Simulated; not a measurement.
# MnTe2 at 2 levels of theory: results, times and hardware

The system is a crystal of composition MnTe2. A relaxation of cell and atoms at the r²SCAN level (12 atoms, 6×6×6 k mesh) needed 33 min, on 4 threads of an Arm Neoverse V2.

Starting cell: 12 atoms, space group Pa-3, edges of 6.999 Å, angles of 90°, 28.58 Å³ per atom. Relaxation of cell and atoms, computed with an electronic-structure code. Further output: populations. Settings: plane waves to 500 eV with PAW; a 6×6×6 k mesh; spin-polarised. r²SCAN took 33 min on 4 threads of an Arm Neoverse V2. Result: relaxed volume 27.98 Å³/atom, no gap.

The cell is the same as at the start above. Single point with forces, stress and populations, run with an electronic-structure code. Settings: plane waves to 420 eV with PAW; a 4×4×4 k mesh; spin-polarised. PBE took 4.8 min on 1 thread of an Arm Neoverse V1. Result: no gap, pressure −1.6 GPa, largest force 0.387 eV/Å.

The r²SCAN run was launched with `dft run input.yaml --threads 4 --pin off --max-ram 8192MiB --backend cpu --events-out ev --progress --plain --runs-dir out`.

Times are wall-clock times, each measured once on a host shared with other jobs, which makes it rough. The times of the program are those of a development build of December 2026. With spin, its times can include a search for a lower state. Some runs may not have reached the lowest state. The results hold for the settings shown, and need not be converged.
